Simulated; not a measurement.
# How long does PBE0 take for SeO2F2?

SeO2F2 has 5 atoms, and is taken here with a charge of +1 and with spin multiplicity 2. A run at the PBE0-D4/def2-TZVP level (172 basis functions) finished in 6.0 s, on 4 threads of an AMD EPYC 7B13 (Zen 3), building on an earlier run.

Neighbour distances: Se–F 1.73 Å, Se–O 1.58 Å. Single points, computed with an electronic-structure code. Settings: def2-TZVP (172 functions); unrestricted; no search from other starts; started from an earlier run. Each one ran with 4 threads of an AMD EPYC 7B13 (Zen 3).
- PBE-D4: 2.4 s; energy −2750.61204 hartree
- r²SCAN-D4: 4.6 s; energy −2751.12382 hartree
- PBE0-D4: 6.0 s; energy −2750.63815 hartree

No ratio to PBE-D4 is drawn for r²SCAN-D4 or PBE0-D4, because of a start from an earlier run.

The PBE0-D4 run was launched with `dft run in.yaml --threads 4 --pin off --events-out ev --progress --plain --max-ram 3916MiB`.

Each time is the wall time of a single run on a shared host, where other jobs can slow it. The program was a development build of December 2026, and later builds may differ in speed. Results belong to these settings; their convergence is not shown here.
